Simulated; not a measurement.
# The cost of calculations on MgHf31O64

The system is a supercell of composition MgHf31O64 with a charge of −1 per cell. A run at the HSE06 level (96 atoms, 1×1×1 shifted k mesh) finished in 1.8 min, on one NVIDIA GB200 GPU and 8 threads of an Arm Neoverse V2.

Cell: 96 atoms, edges of 10.192, 10.353 and 10.541 Å, angles of 90°, 99.6° and 90°, 11.42 Å³ per atom. Single points with forces, populations and analysis of states, run with an electronic-structure code. Settings: a 1×1×1 shifted k mesh; spin-polarised; symmetry off. Each one ran with one NVIDIA GB200 GPU and 8 threads of an Arm Neoverse V2.

| Method | Basis | Gap (eV) | Largest force (eV/Å) | Net moment (μB) | Wall time |
| --- | --- | --- | --- | --- | --- |
| r²SCAN | PAW, 500 eV | 0.18 | 0.235 | 1.00 | 9.5 s |
| HSE06 | PAW, 420 eV | 0.70 | 1.216 | 1.00 | 1.8 min |

No cost ratio is given, since the runs differ in settings.

The HSE06 run was launched with `dft run in.yaml --threads 8 --pin off --max-ram 118750MiB --runs-dir r --events-out ev --progress --plain --backend cuda --devices 0, --max-vram 170GiB`.

Each time is the wall time of a single run on a host shared with other jobs, which makes it rough. Other jobs may have used the GPU too. The times of the program are those of a development build of December 2026. With spin, its times can include a search for a lower state. Gaps lie between the cell's highest filled and lowest empty level on the k mesh. The results hold for the settings shown, and need not be converged.
